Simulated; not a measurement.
# Timings for CNS: PBE, CCSDT(Q) and more

CNS has 3 atoms, and is taken here as neutral and with spin multiplicity 2. A run at the CCSDT(Q)/cc-pVDZ level (46 basis functions) took 50 s, on 1 thread of an Arm Neoverse V1. Every run below took under a minute.

Neighbour distances: C–S 1.62 Å, C–N 1.17 Å. Single points, computed with an electronic-structure code. Each one ran with 1 thread of an Arm Neoverse V1.

| Method | Basis | Energy (hartree) | Correlation energy (hartree) | Dipole (D) | Wall time | Notes |
| --- | --- | --- | --- | --- | --- | --- |
| PBE | cc-pVDZ (46 functions) | −490.72000 | – | – | 1.6 s | unrestricted |
| revPBE | cc-pVDZ (46 functions) | −490.90656 | – | – | 1.5 s | unrestricted |
| r²SCAN | cc-pVDZ (46 functions) | −490.91863 | – | 2.15 | 4.4 s | unrestricted; also forces |
| HF | cc-pVDZ (46 functions) | −489.82008 | – | – | 0.48 s | unrestricted |
| B3LYP | cc-pVDZ (46 functions) | −491.01141 | – | – | 1.7 s | unrestricted |
| CAM-B3LYP | cc-pVDZ (46 functions) | −490.95705 | – | – | 2.0 s | unrestricted |
| ωB97M-V | cc-pVDZ (46 functions) | −490.94854 | – | 2.17 | 8.5 s | unrestricted; also forces |
| B2PLYP | cc-pVDZ (46 functions) | −490.77166 | – | – | 2.0 s | 7 frozen orbitals; unrestricted |
| MP2 | 6-31G (31 functions) | −489.93182 | −0.21790 | – | 0.48 s | 7 frozen orbitals; unrestricted |
| RPA@PBE | cc-pVDZ (46 functions) | −490.38967 | −0.60533 | – | 2.5 s | 7 frozen orbitals; unrestricted |
| MRCISD+Q(3,8) | 6-31G (31 functions) | −489.95960 | – | – | 9.5 s | frozen core; restricted open-shell |
| CCSD(T) | cc-pVDZ (46 functions) | −490.23419 | −0.41411 | – | 7.0 s | 7 frozen orbitals; unrestricted; also forces |
| CCSDT(Q) | cc-pVDZ (46 functions) | −490.23726 | −0.41718 | – | 50 s | 7 frozen orbitals; unrestricted |

No ratio to PBE/cc-pVDZ is drawn for the higher levels, because of different settings or searches for a lower state. ⟨S²⟩ of the unrestricted determinant reaches 0.96, against 0.75 for a pure spin state. CCSDT(Q)/cc-pVDZ lies 3.07 millihartree below CCSD(T)/cc-pVDZ.

Neighbour distances at the start: C–S 1.62 Å, C–N 1.17 Å. Geometry optimisations, computed with an electronic-structure code. Settings: def2-TZVPP (104 functions); unrestricted.

| Method | Energy (hartree) | Correlation energy (hartree) | Dipole (D) | Wall time | Hardware | Notes |
| --- | --- | --- | --- | --- | --- | --- |
| PBE-D4 | −490.76422 | – | 2.33 | 10 s | 2 threads, Intel Xeon Platinum 8259CL (Cascade Lake) |  |
| r²SCAN-D4 | −490.95920 | – | 2.39 | 14 s | 2 threads, Intel Xeon Platinum 8259CL (Cascade Lake) |  |
| B3LYP-D4 | −491.05750 | – | 2.43 | 10 s | 2 threads, Intel Xeon Platinum 8259CL (Cascade Lake) |  |
| B2PLYP | −490.84101 | – | – | 45 s | 2 threads, Intel Xeon Platinum 8259CL (Cascade Lake) | 7 frozen orbitals |
| MP2 | −490.31782 | −0.45910 | – | 20 s | 2 threads, virtual AMD Turin (Zen 5) | 7 frozen orbitals |

No ratio to PBE-D4 is drawn for the higher levels, because of different hardware or settings or possibly different numbers of steps.

The CCSDT(Q)/cc-pVDZ run was launched with `dft run in.yaml --threads 1 --pin off --events-out ev --progress --plain --max-ram 2393MiB`.

Each time is the wall time of a single run on a shared host, where other jobs can slow it. The times of the program are those of a development build of December 2026. Unless noted, its times include a search for a lower state from other starts. Results belong to these settings; their convergence is not shown here.
